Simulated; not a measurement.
# How long does r²SCAN take for CH5BeNaSn?

CH5BeNaSn has 9 atoms, and is taken here as neutral and with spin multiplicity 1. A run at the r²SCAN-D4/def2-SVP level (89 basis functions) finished in 0.92 s, on 2 threads of an Intel Xeon 6975P-C (Granite Rapids). Every run below took under ten seconds.

Neighbour distances include: Na–Sn 2.91 Å, Sn–C 2.27 Å, Be–C 1.69 Å, Na–H 1.79 to 1.93 Å. Single points, run with an electronic-structure code. Hardware for each run: 2 threads of an Intel Xeon 6975P-C (Granite Rapids).

| Method | Basis | Energy (hartree) | Wall time | Notes |
| --- | --- | --- | --- | --- |
| r²SCAN-D4 | def2-SVP (89 functions) | −432.30665 | 0.92 s | no search from other starts; core potential |
| HF | STO-3G (51 functions) | −6177.80010 | 0.28 s |  |

No ratio is drawn from the two times, since the runs differ in settings.

The r²SCAN-D4/def2-SVP run was launched with `dft run input.yaml --threads 2 --pin off --max-ram 4350MiB --events-out events.jsonl --progress --plain --runs-dir runs`.

Each time is the wall time of a single run on a shared host, where other jobs can slow it. The program was a development build of December 2026, and later builds may differ in speed. Unless noted, its times include a search for a lower state from other starts. Results belong to these settings; their convergence is not shown here.
